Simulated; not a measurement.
# Timings for Al4Sb3P: PBE, HSE06 and more

The system is a crystal of composition Al4Sb3P. A run at the HSE06 level (8 atoms, 4×4×4 k mesh) needed 71 s, on one NVIDIA H100 GPU and 2 threads of an AMD EPYC 7R13 (Zen 3). Every run below took under five minutes.

Cell: 8 atoms, space group P-43m, edges of 5.998 Å, angles of 90°, 26.97 Å³ per atom. Single points with forces, stress and bands on a path, run with an electronic-structure code. Settings: a 4×4×4 k mesh; no spin polarisation.
- PBE (plane waves to 420 eV with PAW; also fields on a grid): 9.6 s on 2 threads of an AMD EPYC 7R13 (Zen 3); gap 0.85 eV, pressure 1.2 GPa, largest force 0.050 eV/Å
- r²SCAN (plane waves to 500 eV with PAW; also fields on a grid): 7.2 s on 2 threads of an AMD EPYC 7R13 (Zen 3); gap 1.21 eV, pressure 0.0 GPa, largest force 0.000 eV/Å
- HSE06 (plane waves to 420 eV with PAW; also fields on a grid): 71 s on one NVIDIA H100 GPU and 2 threads of an AMD EPYC 7R13 (Zen 3); gap 1.46 eV, pressure −0.2 GPa, largest force 0.008 eV/Å
- PBE0 (plane waves to 420 eV with PAW): 99 s on one NVIDIA H100 GPU and 2 threads of an AMD EPYC 7R13 (Zen 3); gap 2.08 eV, pressure −0.3 GPa, largest force 0.008 eV/Å

No ratio to PBE is drawn for r²SCAN, HSE06 or PBE0, since the runs differ in hardware or settings. From PBE to HSE06 the gap goes from 0.85 to 1.46 eV.

Starting cell: 8 atoms, space group P-43m, edges of 6.040 Å, angles of 90°, 27.54 Å³ per atom. Relaxation of cell and atoms, run with an electronic-structure code. Settings: plane waves to 500 eV with PAW; a 4×4×4 k mesh; no spin polarisation. r²SCAN took 22 s on 2 threads of an AMD EPYC 7R13 (Zen 3). Result: relaxed volume 26.97 Å³/atom, gap 1.21 eV.

The r²SCAN (relaxation) run was launched with `dft run input.yaml --threads 2 --pin off --max-ram 20275MiB --backend cpu --events-out ev --progress --plain --runs-dir out`.

Each time is the wall time of a single run on a host shared with other jobs, which makes it rough. Other jobs may have used the GPU too. The program was a development build of December 2026, and later builds may differ in speed. Gaps are read on the k mesh, which can miss the band edges. The results hold for the settings shown, and need not be converged.
